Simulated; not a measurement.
# CH7NSi2 at 2 levels of theory: results, times and hardware

CH7NSi2 (SMILES [SiH2]=NC[SiH3]) has 11 atoms, and is taken here as neutral and with spin multiplicity 1. A run at the r²SCAN-D4/def2-SVP level (99 basis functions) needed 2.3 s, on 2 threads of an Intel Xeon Platinum 8375C (Ice Lake).

Neighbour distances include: Si–N 1.60 Å, Si–C 1.91 Å, C–N 1.43 Å, Si–H 1.45 to 1.47 Å. Single points, computed with an electronic-structure code. Each run used 2 threads of an Intel Xeon Platinum 8375C (Ice Lake).

| Method | Basis | Energy (hartree) | Wall time | Notes |
| --- | --- | --- | --- | --- |
| r²SCAN-D4 | def2-SVP (99 functions) | −675.62421 | 2.3 s | no search from other starts |
| HF | STO-3G (35 functions) | −666.33109 | 0.53 s |  |

No cost ratio is given, since the runs differ in settings.

The r²SCAN-D4/def2-SVP run was launched with `dft run input.yaml --threads 2 --pin off --max-ram 4350MiB --events-out events.jsonl --progress --plain --runs-dir runs`.

Times are wall-clock times, each measured once on a shared host, where other jobs can slow it. The times of the program are those of a development build of December 2026. Unless noted, its times include a search for a lower state from other starts. The results hold for the settings shown, and need not be converged.
